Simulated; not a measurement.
Timings for In2As: PBE, RPA@PBE and more

In2As has 3 atoms, and is taken here with a charge of +1 and with spin multiplicity 3, which need not be its ground state. A run at the RPA@PBE/def2-TZVP level (148 basis functions) finished in 11 s, on 4 threads of an Intel Xeon 6975P-C (Granite Rapids), building on an earlier run. Every run below took under a minute.

Neighbour distances: In–As 2.62 Å. Single points, run with an electronic-structure code. Settings: def2-TZVP (148 functions); unrestricted; no search from other starts; core potential; started from an earlier run. Hardware for each run: 4 threads of an Intel Xeon 6975P-C (Granite Rapids).

Method        Energy (hartree)  Correlation energy (hartree)  Wall time  Notes
PBE-D4        −2615.62450       –                             8.0 s
B97M-V        −2615.52700       –                             24 s
r²SCAN-D4     −2616.07160       –                             5.5 s
CAM-B3LYP-D4  −2616.01551       –                             5.5 s
PBE0-D4       −2615.67588       –                             10 s
r²SCAN0-D4    −2615.98902       –                             7.5 s
MP2           −2613.20024       −0.73394                      7.5 s      17 frozen orbitals
RPA@PBE       −2613.46165       −1.05382                      11 s       17 frozen orbitals

No ratio to PBE-D4 is drawn for the higher levels, because of a start from an earlier run.

The RPA@PBE run was launched with:
    dft run in.yaml --threads 4 --pin off --events-out ev --progress --plain --max-ram 3916MiB

Each time is the wall time of a single run on a shared host, where other jobs can slow it. The program was a development build of December 2026, and later builds may differ in speed. The results hold for the settings shown, and need not be converged.
